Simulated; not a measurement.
# What PBE and CCSD(T) cost for C2H4SSi

C2H4SSi has 8 atoms, and is taken here as neutral and with spin multiplicity 1. A run at the CCSD(T)/def2-TZVPP level (202 basis functions) needed 92 s, on 2 threads of an Arm Neoverse V1.

Neighbour distances include: C–S 1.83 to 1.84 Å, Si–C 1.76 Å, C–C 1.43 Å, S–H 1.36 Å. Single points, computed with an electronic-structure code. Settings: def2-TZVPP (202 functions). Each one ran with 2 threads of an Arm Neoverse V1.

| Method | Energy (hartree) | Correlation energy (hartree) | HOMO–LUMO gap (eV) | Wall time | Notes |
| --- | --- | --- | --- | --- | --- |
| PBE-D4 | −765.79934 | – | – | 4.5 s |  |
| r²SCAN-D4 | −766.10974 | – | – | 9.0 s |  |
| B3LYP-D4 | −766.26139 | – | – | 8.1 s |  |
| PBE0-D4 | −765.85967 | – | 4.65 | 8.1 s |  |
| ωB97M-V | −766.12930 | – | – | 18 s |  |
| CCSD(T) | −765.11099 | −0.69101 | – | 92 s | 12 frozen orbitals |

At the same numerical settings on the same kind of machine, r²SCAN-D4 took about 2.0 times as long as PBE-D4, ωB97M-V about 4.0 times and CCSD(T) about 20 times. No ratio to PBE-D4 is drawn for B3LYP-D4 or PBE0-D4, because of possibly different loads on the hosts.

The CCSD(T) run was launched with `dft run in.yaml --threads 2 --pin off --events-out ev --progress --plain --max-ram 4352MiB`.

Times are wall-clock times, each measured once on a host shared with other jobs, which makes it rough. The program was a development build of December 2026, and later builds may differ in speed. Unless noted, its times include a search for a lower state from other starts. Results belong to these settings; their convergence is not shown here.
